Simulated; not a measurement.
# C2HFO at 8 levels of theory: results, times and hardware

C2HFO has 5 atoms, and is taken here with a charge of +1 and with spin multiplicity 2. A run at the CCSD(T)/def2-TZVPP level (138 basis functions) finished in 84 s, on 2 threads of an Arm Neoverse V1.

Neighbour distances: C–F 1.32 Å, C–O 1.21 Å, C–C 1.40 Å, C–H 1.10 Å. Single points, computed with an electronic-structure code. Settings: unrestricted. Each run used 2 threads of an Arm Neoverse V1.

| Method | Basis | Energy (hartree) | Correlation energy (hartree) | Wall time | Notes |
| --- | --- | --- | --- | --- | --- |
| PBE-D4 | def2-TZVPP (138 functions) | −251.20258 | – | 2.4 s |  |
| r²SCAN-D4 | def2-TZVPP (138 functions) | −251.34034 | – | 5.5 s |  |
| B3LYP-D4 | def2-TZVPP (138 functions) | −251.45490 | – | 3.5 s |  |
| PBE0-D4 | def2-TZVPP (138 functions) | −251.18556 | – | 4.3 s |  |
| ωB97M-V | def2-TZVPP (138 functions) | −251.37734 | – | 21 s |  |
| B2PLYP | def2-TZVPP (138 functions) | −251.28910 | – | 13 s | 4 frozen orbitals |
| MP2 | def2-QZVPP (258 functions) | −250.98065 | −0.73045 | 45 s | 4 frozen orbitals |
| CCSD(T) | def2-TZVPP (138 functions) | −251.00210 | −0.76281 | 84 s | 4 frozen orbitals |

No ratio to PBE-D4/def2-TZVPP is drawn for the higher levels, because of different settings or searches for a lower state. ⟨S²⟩ of the unrestricted determinant reaches 1.59, against 0.75 for a pure spin state. The T1 diagnostic reaches 0.088, so coupled cluster is less dependable here than usual.

The CCSD(T)/def2-TZVPP run was launched with `dft run in.yaml --threads 2 --pin off --events-out ev --progress --plain --max-ram 4352MiB`.

Each time is the wall time of a single run on a shared host, where other jobs can slow it. The program was a development build of December 2026, and later builds may differ in speed. Unless noted, its times include a search for a lower state from other starts. The results hold for the settings shown, and need not be converged.
